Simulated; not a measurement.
# How long does r²SCAN take for CH2LiO2?

CH2LiO2 has 6 atoms, and is taken here as neutral and with spin multiplicity 2. A run at the r²SCAN-D4/def2-SVP level (61 basis functions) took 1.3 s, on 2 threads of an Arm Neoverse V2. Every run below took under ten seconds.

Neighbour distances include: C–O 1.20 to 1.32 Å, Li–O 2.01 Å, Li–C 2.13 Å, O–H 0.97 Å. Single points, run with an electronic-structure code. Settings: unrestricted. Hardware for each run: 2 threads of an Arm Neoverse V2.
- r²SCAN-D4 (def2-SVP, 61 functions; no search from other starts): 1.3 s; energy −196.95045 hartree
- HF (STO-3G, 22 functions): 0.10 s; energy −193.50624 hartree

No ratio is drawn from the two times, since the runs differ in settings.

The r²SCAN-D4/def2-SVP run was launched with `dft run input.yaml --threads 2 --pin off --max-ram 4350MiB --events-out events.jsonl --progress --plain --runs-dir runs`.

Times are wall-clock times, each measured once on a shared host, where other jobs can slow it. The program was a development build of December 2026, and later builds may differ in speed. Unless noted, its times include a search for a lower state from other starts. Results belong to these settings; their convergence is not shown here.
